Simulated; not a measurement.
# C2H11BSSi2: results and run times by method

C2H11BSSi2 (SMILES CB([SiH3])SC[SiH3]) has 17 atoms, and is taken here as neutral and with spin multiplicity 1. A geometry optimisation at the BHLYP/STO-3G level (53 basis functions) finished in 2.3 min, on 1 thread of an Arm Neoverse V1. Every run below took under five minutes.

Neighbour distances at the start include: C–S 1.80 Å, B–S 1.84 Å, Si–C 1.89 Å, B–Si 1.92 Å. Geometry optimisations, run with an electronic-structure code.

| Method | Basis | Energy (hartree) | Dipole (D) | Wall time | Hardware | Notes |
| --- | --- | --- | --- | --- | --- | --- |
| PBE-D4 | 6-31G* (124 functions) | −1084.18666 | 0.79 | 62 s | 2 threads, AMD EPYC 9R45 (Zen 5) |  |
| BHLYP | STO-3G (53 functions) | −1072.49126 | 1.20 | 2.3 min | 1 thread, Arm Neoverse V1 | no search from other starts |

No cost ratio is given, since the runs differ in hardware and settings.

The BHLYP/STO-3G run was launched with `dft run input.yaml --threads 1 --pin off --max-ram 2048MiB --backend cpu --events-out ev --progress --plain --runs-dir out`.

Times are wall-clock times, each measured once on a shared host, where other jobs can slow it. The times of the program are those of a development build of December 2026. Unless noted, its times include a search for a lower state from other starts. The results hold for the settings shown, and need not be converged.
